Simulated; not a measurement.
C2H10Al2 at 3 levels of theory: results, times and hardware

C2H10Al2 has 14 atoms, and is taken here with a charge of −1 and with spin multiplicity 2. A run at the PBE0-D4/def2-TZVPD level (250 basis functions) finished in 44 s, on 4 threads of an Intel Xeon at 2.5 GHz, building on an earlier run. Every run below took under a minute.

Neighbour distances: Al–Al 2.60 Å, Al–C 2.15 Å, Al–H 1.60 Å, C–H 1.11 to 1.12 Å. Single points, run with an electronic-structure code. Settings: def2-TZVPD (250 functions); unrestricted; no search from other starts; started from an earlier run. Each one ran with 4 threads of an Intel Xeon at 2.5 GHz.

Method     Energy (hartree)  Wall time
PBE-D4     −566.70702        28 s
r²SCAN-D4  −566.99314        41 s
PBE0-D4    −566.76952        44 s

No ratio to PBE-D4 is drawn for r²SCAN-D4 or PBE0-D4, because of a start from an earlier run. The highest filled level lies above zero in at least one run, where the extra charge is then held only by the finite basis.

The PBE0-D4 run was launched with:
    dft run in.yaml --threads 4 --pin off --events-out ev --progress --plain --max-ram 3916MiB

Times are wall-clock times, each measured once on a shared host, where other jobs can slow it. The times of the program are those of a development build of December 2026. Results belong to these settings; their convergence is not shown here.
